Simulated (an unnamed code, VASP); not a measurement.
# B15P16: results and run times by method

The system is a supercell of composition B15P16 with a charge of −2 per cell. A run at the HSE06 level (31 atoms, 1×1×1 shifted k mesh) needed 21 min in VASP, with 1 MPI rank on an Intel Xeon Platinum 8259CL (Cascade Lake).

Cell: 31 atoms, edges of 7.878 Å, angles of 109.5°, 12.14 Å³ per atom. Single points with forces, stress and populations, run with VASP 6.6.1. Settings: plane waves to 420 eV with PAW (B, P); spin-polarised; total moment held.

| Method | k mesh | Largest force (eV/Å) | Net moment (μB) | Wall time | Hardware | Notes |
| --- | --- | --- | --- | --- | --- | --- |
| LDA | 1×1×1 shifted | 0.143 | 1.00 | 96 s | 1 MPI rank, AMD EPYC (Zen 5) | symmetry off |
| PBE | 1×1×1 | 0.175 | 1.00 | 99 s | 1 MPI rank, Intel Xeon Platinum 8375C (Ice Lake) |  |
| HSE06 | 1×1×1 shifted | 0.116 | 1.00 | 21 min | 1 MPI rank, Intel Xeon Platinum 8259CL (Cascade Lake) | PRECFOCK = Fast; also field gradients |

No ratio to PBE is drawn for HSE06, since the runs differ in hardware and settings. The time of HSE06 includes a first step with PBE, which took 3.8 min.

The cell is the same as above. Single points with forces, computed with the unnamed code. Settings: a 1×1×1 shifted k mesh; spin-polarised; total moment held. Hardware for each run: 8 threads of an Arm Neoverse N1.

| Method | Basis | Gap (eV) | Largest force (eV/Å) | Net moment (μB) |
| --- | --- | --- | --- | --- |
| PBE | PAW (an earlier set), 550 eV | 0.18 | 0.016 | 1.00 |
| r²SCAN | PAW (an earlier set), 500 eV | 0.27 | 0.109 | 1.00 |

Each step of the HSE06 run was launched with `mpirun -np 1 vasp_std > vasp.out`.

Each time is the wall time of a single run on a host shared with other jobs, which makes it rough. Gaps lie between the cell's highest filled and lowest empty level on the k mesh. The 1×1×1 mesh is coarse, and a denser one would cost more. The results hold for the settings shown, and need not be converged.
